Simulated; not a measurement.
NaPH3 at 10 levels of theory: results, times and hardware

NaPH3 has 5 atoms, and is taken here with a charge of +1 and with spin multiplicity 1. A run at the CCSD(T)/def2-TZVPPD level (134 basis functions) took 6.0 s, on 2 threads of an Arm Neoverse V2.

Neighbour distances: Na–P 3.05 Å, P–H 1.43 Å. Single points, run with an electronic-structure code. Each one ran with 2 threads of an Arm Neoverse V2.

Method     Basis                        Energy (hartree)  Correlation energy (hartree)  HOMO–LUMO gap (eV)  Wall time  Notes
PBE-D4     def2-TZVPPD (134 functions)  −504.96520        –                             –                   0.95 s
revPBE-D4  def2-TZVPPD (134 functions)  −505.14980        –                             –                   1.0 s
B97M-V     def2-TZVPPD (134 functions)  −505.12181        –                             –                   4.5 s
r²SCAN-D4  def2-TZVPPD (134 functions)  −505.19007        –                             –                   1.8 s
B3LYP-D4   def2-TZVPPD (134 functions)  −505.28729        –                             –                   1.6 s
HSE06-D4   def2-TZVPPD (134 functions)  −505.00121        –                             –                   1.4 s
PBE0-D4    def2-TZVPPD (134 functions)  −505.01373        –                             6.80                1.6 s
B2PLYP     def2-TZVPPD (134 functions)  −505.05120        –                             –                   1.9 s      6 frozen orbitals
MP2        def2-QZVPPD (233 functions)  −504.55042        −0.36992                      –                   3.4 s      6 frozen orbitals
CCSD(T)    def2-TZVPPD (134 functions)  −504.53993        −0.37618                      –                   6.0 s      6 frozen orbitals

On like hardware and at like settings, PBE0-D4/def2-TZVPPD took about 1.6 times as long as revPBE-D4/def2-TZVPPD, B2PLYP/def2-TZVPPD about 1.9 times and CCSD(T)/def2-TZVPPD about 6.0 times. No ratio to revPBE-D4/def2-TZVPPD is drawn for MP2/def2-QZVPPD, since the runs differ in settings.

The CCSD(T)/def2-TZVPPD run was launched with:
    dft run in.yaml --threads 2 --pin off --events-out ev --progress --plain --max-ram 5222MiB

Each time is the wall time of a single run on a host shared with other jobs, which makes it rough. The times of the program are those of a development build of December 2026. Unless noted, its times include a search for a lower state from other starts. Results belong to these settings; their convergence is not shown here.
